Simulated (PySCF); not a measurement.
# How long does B3LYP take for C15H19BrO?

C15H19BrO (SMILES Cc1cc(O)c(C2(C)CCC3CC32C)cc1Br) has 36 atoms, and is taken here as neutral and with spin multiplicity 1. An NMR calculation at the B3LYP/pcSseg-1 level (408 basis functions) finished in 11 min in PySCF, on 1 thread of an Intel Xeon Platinum 8259CL (Cascade Lake).

Neighbour distances include: C–Br 1.91 Å, C–O 1.36 Å, C–C 1.38 to 1.55 Å, O–H 0.96 Å. NMR calculations, run with PySCF 2.14.0 (with in-house routines). Settings: pcSseg-1 (408 functions); density fitting. Each one ran with 1 thread of an Intel Xeon Platinum 8259CL (Cascade Lake).
- PBE: 11 min; mean C shielding 108.6 ppm, mean H shielding 29.28 ppm, HOMO–LUMO gap 4.14 eV
- B3LYP: 11 min; mean C shielding 106.9 ppm, mean H shielding 29.51 ppm, HOMO–LUMO gap 5.67 eV
- PBE0: 8.7 min; mean C shielding 113.1 ppm, mean H shielding 29.37 ppm, HOMO–LUMO gap 6.06 eV

No ratio to PBE is drawn for B3LYP or PBE0, because of possibly different loads on the hosts. A busy host probably lengthened the runs of PBE, B3LYP and PBE0.

Times are wall-clock times, each measured once on a shared host, where other jobs can slow it. The results hold for the settings shown, and need not be converged.
